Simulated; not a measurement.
# C5H3BrN2: results and run times by method

C5H3BrN2 (SMILES C#Cc1[nH]cnc1Br) has 11 atoms, and is taken here as neutral and with spin multiplicity 1. A run at the CCSD(T)/def2-SVP level (145 basis functions) finished in 87 s, on 2 threads of an Arm Neoverse V1. Every run below took under five minutes.

Neighbour distances include: C–Br 1.86 Å, C–N 1.31 to 1.38 Å, C–C 1.21 to 1.41 Å, N–H 1.01 Å. Single points, computed with an electronic-structure code. Each one ran with 2 threads of an Arm Neoverse V1.

| Method | Basis | Energy (hartree) | Correlation energy (hartree) | Wall time | Notes |
| --- | --- | --- | --- | --- | --- |
| MP2 | def2-TZVPP (307 functions) | −2873.87289 | −1.44237 | 22 s | 16 frozen orbitals |
| CCSD(T) | def2-SVP (145 functions) | −2873.03754 | −1.26043 | 87 s | 16 frozen orbitals |

No cost ratio is given, since the runs differ in settings.

Another geometry was used too. Neighbour distances include: C–Br 1.87 Å, C–N 1.30 to 1.37 Å, C–C 1.20 to 1.40 Å, N–H 1.01 Å. Single point, computed with an electronic-structure code. Settings: def2-SVP (145 functions); no search from other starts. r²SCAN-D4 took 4.2 s on 2 threads of an Arm Neoverse V1. Result: energy −2875.21183 hartree, HOMO–LUMO gap 4.22 eV.

The CCSD(T)/def2-SVP run was launched with `dft run input.yaml --threads 2 --pin off --max-ram 5220MiB --events-out events.jsonl --progress --plain --runs-dir runs`.

Each time is the wall time of a single run on a host shared with other jobs, which makes it rough. The times of the program are those of a development build of December 2026. Unless noted, its times include a search for a lower state from other starts. Results belong to these settings; their convergence is not shown here.
